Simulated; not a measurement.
# CClNSi: results and run times by method

CClNSi has 4 atoms, and is taken here as neutral and with spin multiplicity 1. A run at the r²SCAN-D4/def2-SVP level (64 basis functions) needed 3.3 s, on 1 thread of an AMD EPYC (Zen 3). Every run below took under ten seconds.

Neighbour distances: C–Cl 1.75 Å, Si–N 1.63 Å, C–N 1.27 Å. Single points, run with an electronic-structure code. Each run used 1 thread of an AMD EPYC (Zen 3).

| Method | Basis | Energy (hartree) | Wall time | Notes |
| --- | --- | --- | --- | --- |
| r²SCAN-D4 | def2-SVP (64 functions) | −842.03529 | 3.3 s | no search from other starts |
| HF | STO-3G (28 functions) | −831.19992 | 0.54 s |  |

No cost ratio is given, since the runs differ in settings.

The r²SCAN-D4/def2-SVP run was launched with `dft run input.yaml --threads 1 --pin off --max-ram 2610MiB --events-out events.jsonl --progress --plain --runs-dir runs`.

Times are wall-clock times, each measured once on a shared host, where other jobs can slow it. The times of the program are those of a development build of December 2026. Unless noted, its times include a search for a lower state from other starts. The results hold for the settings shown, and need not be converged.
